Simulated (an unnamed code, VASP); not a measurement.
# ScC at 3 levels of theory: results, times and hardware

The system is a crystal of composition ScC. A run at the HSE06 level (2 atoms, 8×8×8 k mesh) needed 30 s in the unnamed code, on 2 threads of an Arm Neoverse V2.

Cell: 2 atoms, space group F-43m, edges of 3.591 Å, angles of 60°, 16.37 Å³ per atom. Single points with forces and stress, run with the unnamed code. Settings: no spin polarisation. Hardware for each run: 2 threads of an Arm Neoverse V2.

| Method | Basis | k mesh | Gap (eV) | Pressure (GPa) | Wall time | Notes |
| --- | --- | --- | --- | --- | --- | --- |
| PBE | PAW, 420 eV | 12×12×12 | none | 0.0 | 1.1 s |  |
| r²SCAN | PAW, 500 eV | 12×12×12 | none | −0.4 | 4.0 s | also populations and fields on a grid |
| HSE06 | PAW, 420 eV | 8×8×8 | none | −0.9 | 30 s | also populations and fields on a grid |

No ratio to PBE is drawn for r²SCAN or HSE06, since the runs differ in settings.

Starting cell: 2 atoms, space group F-43m, edges of 3.522 Å, angles of 60°, 15.44 Å³ per atom. Relaxation of cell and atoms, run with VASP 6.6.1. Further output: populations. Settings: plane waves to 660 eV with PAW (C, Sc_sv); an 8×8×8 k mesh; spin-polarised. r²SCAN result: relaxed volume 16.69 Å³/atom, no gap, net moment 1.00 μB.

The HSE06 run was launched with `dft run input.yaml --threads 2 --pin off --max-ram 2662MiB --backend cpu --events-out ev --progress --plain --runs-dir out`.

Each time is the wall time of a single run on a shared host, where other jobs can slow it. The unnamed code was a development build of December 2026, and later builds may differ in speed. Results belong to these settings; their convergence is not shown here.
